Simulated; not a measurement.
# TmO: results and run times by method

The system is a crystal of composition TmO. A run at the r²SCAN+U level (2 atoms, 7×7×7 k mesh) finished in 2.1 s, on 2 threads of an Intel Xeon Platinum 8488C (Sapphire Rapids).

Cell: 2 atoms, space group Fm-3m, edges of 3.459 Å, angles of 60°, 14.64 Å³ per atom. Single points with forces and stress, run with an electronic-structure code. Settings: a 7×7×7 k mesh; no spin polarisation.

| Method | Basis | Gap (eV) | Pressure (GPa) | Wall time | Hardware | Notes |
| --- | --- | --- | --- | --- | --- | --- |
| LDA+U | PAW, 420 eV | none | −11.5 | 1.5 s | 2 threads, Arm Neoverse V2 | U = 5 eV on Tm; also populations |
| r²SCAN+U | PAW, 500 eV | none | −3.6 | 2.1 s | 2 threads, Intel Xeon Platinum 8488C (Sapphire Rapids) | U = 6 eV on Tm |

No cost ratio is given, since the runs differ in hardware and settings.

The r²SCAN+U run was launched with `dft run input.yaml --threads 2 --pin off --max-ram 5632MiB --backend cpu --events-out ev --progress --plain --runs-dir out`.

Each time is the wall time of a single run on a shared host, where other jobs can slow it. The times of the program are those of a development build of December 2026. Some runs may not have reached the lowest state. Results belong to these settings; their convergence is not shown here.
